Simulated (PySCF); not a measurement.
# C6H6O2PS: results and run times by method

C6H6O2PS (SMILES C=CP(=O)([O-])c1cccs1) has 16 atoms, and is taken here with a charge of −1 and with spin multiplicity 1. An NMR calculation at the PBE0/pcSseg-1 level (214 basis functions) needed 34 s in PySCF, on 1 thread of an Arm Neoverse V2. Every run below took under a minute.

Neighbour distances include: P–O 1.51 Å, C–S 1.72 Å, C–P 1.84 to 1.85 Å, C–C 1.33 to 1.42 Å. NMR calculations, run with PySCF 2.14.0 (with in-house routines). Settings: pcSseg-1 (214 functions); density fitting. Hardware for each run: 1 thread of an Arm Neoverse V2.

| Method | Mean C shielding (ppm) | Mean H shielding (ppm) | HOMO–LUMO gap (eV) | Wall time | Notes |
| --- | --- | --- | --- | --- | --- |
| PBE0 | 42.0 | 24.42 | 5.95 | 34 s | continuum solvent, dimethylsulfoxide |
| ωB97X-D | 41.7 | 25.02 | 9.00 | 46 s |  |

No cost ratio is given, since the runs differ in settings.

Each time is the wall time of a single run on a shared host, where other jobs can slow it. Results belong to these settings; their convergence is not shown here.
